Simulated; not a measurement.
# CHB2: results and run times by method

CHB2 has 4 atoms, and is taken here with a charge of −1 and with spin multiplicity 1. A geometry optimisation at the PBE0/STO-3G level (16 basis functions) finished in 18 s, on 1 thread of an Intel Xeon at 2.5 GHz (Skylake/Cascade Lake). Every run below took under a minute.

Neighbour distances at the start: B–C 1.38 to 1.68 Å, B–B 1.58 Å, B–H 1.17 Å. Geometry optimisation, computed with an electronic-structure code. Settings: STO-3G (16 functions); unrestricted. PBE0 took 18 s on 1 thread of an Intel Xeon at 2.5 GHz (Skylake/Cascade Lake). Result: energy −86.87322 hartree.

⟨S²⟩ of the unrestricted determinant reaches 0.71, against 0.00 for a pure spin state.

Neighbour distances at the start: B–C 1.35 to 1.63 Å, B–B 1.72 Å, B–H 1.15 Å. Geometry optimisation, run with an electronic-structure code. Settings: def2-SVPD (68 functions). PBE-D4 took 9.0 s on 2 threads of an Arm Neoverse V1. Result: energy −88.09513 hartree.

The PBE0/STO-3G run was launched with `dft run input.yaml --threads 1 --pin off --max-ram 2048MiB --backend cpu --events-out ev --progress --plain --runs-dir out`.

Each time is the wall time of a single run on a host shared with other jobs, which makes it rough. The times of the program are those of a development build of December 2026. Unless noted, its times include a search for a lower state from other starts. The results hold for the settings shown, and need not be converged.
